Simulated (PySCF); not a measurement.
# How long does PBE0 take for C7H7NO?

C7H7NO (SMILES CC1C=COC(C#N)=C1) has 16 atoms, and is taken here as neutral and with spin multiplicity 1. A TDDFT calculation at the PBE0/def2-SVPD level (239 basis functions) took 45 s in PySCF, on 1 thread of an Arm Neoverse V2. Every run below took under a minute.

Neighbour distances: C–O 1.36 to 1.37 Å, C–N 1.15 Å, C–C 1.32 to 1.54 Å, C–H 1.08 to 1.10 Å. TDDFT calculations with polarisability, computed with PySCF 2.14.0 (with in-house routines). Settings: density fitting. Hardware for each run: 1 thread of an Arm Neoverse V2.

| Method | Basis | Lowest singlet excitation (eV) | HOMO–LUMO gap (eV) | Wall time | Notes |
| --- | --- | --- | --- | --- | --- |
| B97-2 | def2-SVP (161 functions) | 4.59 | 5.24 | 31 s | 3 singlets and 5 triplets; Tamm–Dancoff |
| PBE0 | def2-SVPD (239 functions) | 4.46 | 5.49 | 45 s | 6 singlets and 2 triplets |

No ratio is drawn from the two times, since the runs differ in settings.

Times are wall-clock times, each measured once on a shared host, where other jobs can slow it. Results belong to these settings; their convergence is not shown here.
